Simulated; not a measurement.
# What r²SCAN and CCSD(T) cost for C2H8SSeSi

C2H8SSeSi (SMILES CS[SiH](C)[SeH]) has 13 atoms, and is taken here as neutral and with spin multiplicity 1. A run at the CCSD(T)/def2-SVP level (136 basis functions) needed 21 s, on 4 threads of an Arm Neoverse V1. Every run below took under a minute.

Neighbour distances include: Si–Se 2.31 Å, Si–S 2.15 Å, C–S 1.84 Å, Si–C 1.88 Å. Single points, run with an electronic-structure code. Each one ran with 4 threads of an Arm Neoverse V1.
- MP2 (def2-TZVPP, 306 functions; 21 frozen orbitals): 9.9 s; energy −3167.75746 hartree, correlation energy −0.93292 hartree
- CCSD(T) (def2-SVP, 136 functions; 21 frozen orbitals): 21 s; energy −3167.03899 hartree, correlation energy −0.84386 hartree

No cost ratio is given, since the runs differ in settings.

Another geometry was used too. Neighbour distances include: Si–Se 2.31 Å, Si–S 2.16 Å, C–S 1.82 Å, Si–C 1.90 Å. Single point, run with an electronic-structure code. Settings: def2-SVP (136 functions); no search from other starts. r²SCAN-D4 took 2.1 s on 4 threads of an Arm Neoverse V1. Result: energy −3169.65571 hartree.

The CCSD(T)/def2-SVP run was launched with `dft run input.yaml --threads 4 --pin off --max-ram 7830MiB --events-out events.jsonl --progress --plain --runs-dir runs`.

Times are wall-clock times, each measured once on a shared host, where other jobs can slow it. The times of the program are those of a development build of December 2026. Unless noted, its times include a search for a lower state from other starts. Results belong to these settings; their convergence is not shown here.
